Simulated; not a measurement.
# AlGeNH5OF at 3 levels of theory: results, times and hardware

AlGeNH5OF has 10 atoms, and is taken here as neutral and with spin multiplicity 1. A run at the CCSD(T)/def2-SVP level (117 basis functions) finished in 20 s, on 2 threads of an Arm Neoverse V1. Every run below took under a minute.

Neighbour distances include: Ge–O 1.77 Å, Al–F 1.70 Å, Al–O 1.78 Å, Al–N 2.03 Å. Single points, run with an electronic-structure code. Hardware for each run: 2 threads of an Arm Neoverse V1.
- MP2 (def2-TZVPP, 253 functions; 17 frozen orbitals): 8.7 s; energy −2550.27381 hartree, correlation energy −1.04012 hartree
- CCSD(T) (def2-SVP, 117 functions; 17 frozen orbitals): 20 s; energy −2549.48219 hartree, correlation energy −0.88970 hartree

No ratio is drawn from the two times, since the runs differ in settings.

Another geometry was used too. Neighbour distances include: Ge–O 1.70 Å, Al–F 1.66 Å, Al–O 1.72 Å, Al–N 2.06 Å. Single point, computed with an electronic-structure code. Settings: def2-SVP (117 functions); no search from other starts. r²SCAN-D4 took 2.6 s on 2 threads of an Arm Neoverse V1. Result: energy −2551.75848 hartree.

The CCSD(T)/def2-SVP run was launched with `dft run input.yaml --threads 2 --pin off --max-ram 4350MiB --events-out events.jsonl --progress --plain --runs-dir runs`.

Times are wall-clock times, each measured once on a shared host, where other jobs can slow it. The times of the program are those of a development build of December 2026. Unless noted, its times include a search for a lower state from other starts. The results hold for the settings shown, and need not be converged.
